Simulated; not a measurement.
LiIn16O24 at 4 levels of theory: results, times and hardware

The system is a supercell of composition LiIn16O24 with a charge of +1 per cell. A run at the HSE06 level (41 atoms, 1×1×1 shifted k mesh) needed 31 s, on one NVIDIA H100 GPU and 2 threads of an AMD EPYC 7R13 (Zen 3).

Cell: 41 atoms, edges of 8.910 Å, angles of 109.5°, 13.28 Å³ per atom. Single points with forces, computed with an electronic-structure code. Settings: no spin polarisation. Each run used one NVIDIA H100 GPU and 2 threads of an AMD EPYC 7R13 (Zen 3).

Method  Basis                         k mesh         Gap (eV)  Largest force (eV/Å)  Wall time
LDA     PAW (an earlier set), 420 eV  1×1×1 shifted  3.47      0.193                 14 s
PBE     PAW (an earlier set), 420 eV  2×2×2 shifted  2.23      0.038                 14 s
r²SCAN  PAW (an earlier set), 500 eV  1×1×1 shifted  4.07      0.086                 14 s
HSE06   PAW (an earlier set), 420 eV  1×1×1 shifted  5.05      0.151                 31 s

No ratio to PBE is drawn for r²SCAN or HSE06, since the runs differ in settings. From LDA to HSE06 the gap goes from 3.47 to 5.05 eV.

Each time is the wall time of a single run on a shared host, where other jobs can slow it. Other jobs may have used the GPU too. The times of the program are those of a development build of December 2026. Gaps lie between the cell's highest filled and lowest empty level on the k mesh. The 1×1×1 mesh is coarse, and a denser one would cost more. Results belong to these settings; their convergence is not shown here.
